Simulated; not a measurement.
# The cost of calculations on C4H14Be2N2

C4H14Be2N2 has 22 atoms, and is taken here as neutral and with spin multiplicity 1. A run at the RPA@PBE/def2-TZVP level (308 basis functions) needed 15 s, on 4 threads of an Arm Neoverse V1, building on an earlier run. Every run below took under a minute.

Neighbour distances include: C–C 1.54 to 1.55 Å, Be–N 1.72 Å, Be–C 1.71 Å, Be–Be 2.27 Å. Single points, computed with an electronic-structure code. Settings: def2-TZVP (308 functions); no search from other starts; started from an earlier run. Each run used 4 threads of an Arm Neoverse V1.

| Method | Energy (hartree) | Correlation energy (hartree) | HOMO–LUMO gap (eV) | Dipole (D) | Wall time | Notes |
| --- | --- | --- | --- | --- | --- | --- |
| BLYP-D4 | −299.96715 | – | 4.09 | – | 4.9 s |  |
| PBE-D4 | −299.66902 | – | 4.17 | 2.85 | 5.5 s | also forces |
| B97M-V | −300.11648 | – | 4.57 | – | 21 s |  |
| r²SCAN-D4 | −299.90861 | – | 5.01 | – | 8.0 s |  |
| CAM-B3LYP-D4 | −299.93454 | – | 8.11 | – | 8.0 s |  |
| PBE0-D4 | −299.72145 | – | 6.12 | – | 9.0 s |  |
| MP2 | −299.29661 | −1.26800 | – | – | 8.0 s | 6 frozen orbitals |
| RPA@PBE | −300.09545 | −2.13005 | – | – | 15 s | 6 frozen orbitals |

No ratio to PBE-D4 is drawn for the higher levels, since the runs differ in settings.

The RPA@PBE run was launched with `dft run in.yaml --threads 4 --pin off --events-out ev --progress --plain --max-ram 4787MiB`.

Each time is the wall time of a single run on a host shared with other jobs, which makes it rough. The program was a development build of December 2026, and later builds may differ in speed. Results belong to these settings; their convergence is not shown here.
